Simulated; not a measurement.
# C6H8ClN: results and run times by method

C6H8ClN (SMILES Clc1ccccc1.N) has 16 atoms, and is taken here as neutral and with spin multiplicity 1. A run at the B2PLYP/def2-TZVPP level needed 32 s, on 4 threads of an Intel Xeon at 2.5 GHz (Skylake/Cascade Lake).

Neighbour distances: C–Cl 1.74 Å, C–C 1.39 Å, N–H 1.01 Å, C–H 1.08 to 1.09 Å. No bond of normal length joins C6H5Cl and NH3, which come within 2.37 Å. Single points, run with an electronic-structure code. Settings: def2-TZVPP. Hardware for each run: 4 threads of an Intel Xeon at 2.5 GHz (Skylake/Cascade Lake).

| Method | Energy (hartree) | Wall time | Notes |
| --- | --- | --- | --- |
| LDA | −744.43499 | 6.2 s |  |
| PBE-D4 | −747.98611 | 11 s |  |
| r²SCAN-D4 | −748.33703 | 18 s |  |
| B3LYP-D4 | −748.58122 | 15 s |  |
| PBE0-D4 | −748.04800 | 14 s |  |
| ωB97M-V | −748.38637 | 33 s |  |
| B2PLYP | −748.15090 | 32 s | 12 frozen orbitals |

At the same numerical settings on the same kind of machine, r²SCAN-D4 took about 1.6 times as long as PBE-D4, ωB97M-V about 2.9 times and B2PLYP about 2.8 times.

The B2PLYP run was launched with `dft run input.yaml --threads 4 --pin off --max-ram 10240MiB --backend cpu --events-out ev --progress --plain --runs-dir out`.

Each time is the wall time of a single run on a shared host, where other jobs can slow it. The program was a development build of December 2026, and later builds may differ in speed. Unless noted, its times include a search for a lower state from other starts. The results hold for the settings shown, and need not be converged.
